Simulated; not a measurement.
# What PBEsol and HSE06 cost for Hf32AsO62

The system is a supercell of composition Hf32AsO62 with a charge of +2 per cell. A run at the HSE06 level (95 atoms, 1×1×1 shifted k mesh) took 1.8 min, on one NVIDIA GB200 GPU and 8 threads of an Arm Neoverse V2. Every run below took under five minutes.

Cell: 95 atoms, edges of 10.192, 10.353 and 10.541 Å, angles of 90°, 99.6° and 90°, 11.54 Å³ per atom. Single point with forces, populations and analysis of states, computed with an electronic-structure code. Settings: plane waves to 420 eV with PAW; a 1×1×1 shifted k mesh; spin-polarised; symmetry off. HSE06 took 1.8 min on one NVIDIA GB200 GPU and 8 threads of an Arm Neoverse V2. Result: gap 1.97 eV, largest force 0.217 eV/Å, net moment 1.00 μB.

Starting cell: 95 atoms, edges of 10.192, 10.353 and 10.541 Å, angles of 90°, 99.6° and 90°, 11.54 Å³ per atom. Its atoms' positions may differ from those above. Relaxation of the atoms, run with an electronic-structure code. Further output: populations. Settings: plane waves to 420 eV with PAW; a 1×1×1 shifted k mesh; spin-polarised; symmetry off. PBEsol took 15 s on one NVIDIA GB200 GPU and 8 threads of an Arm Neoverse V2. Result: gap 0.68 eV, net moment 1.00 μB.

The HSE06 run was launched with `dft run in.yaml --threads 8 --pin off --max-ram 118750MiB --runs-dir r --events-out ev --progress --plain --backend cuda --devices 0, --max-vram 170GiB`.

Each time is the wall time of a single run on a host shared with other jobs, which makes it rough. Other jobs may have used the GPU too. The program was a development build of December 2026, and later builds may differ in speed. With spin, its times can include a search for a lower state. Gaps lie between the cell's highest filled and lowest empty level on the k mesh. The results hold for the settings shown, and need not be converged.
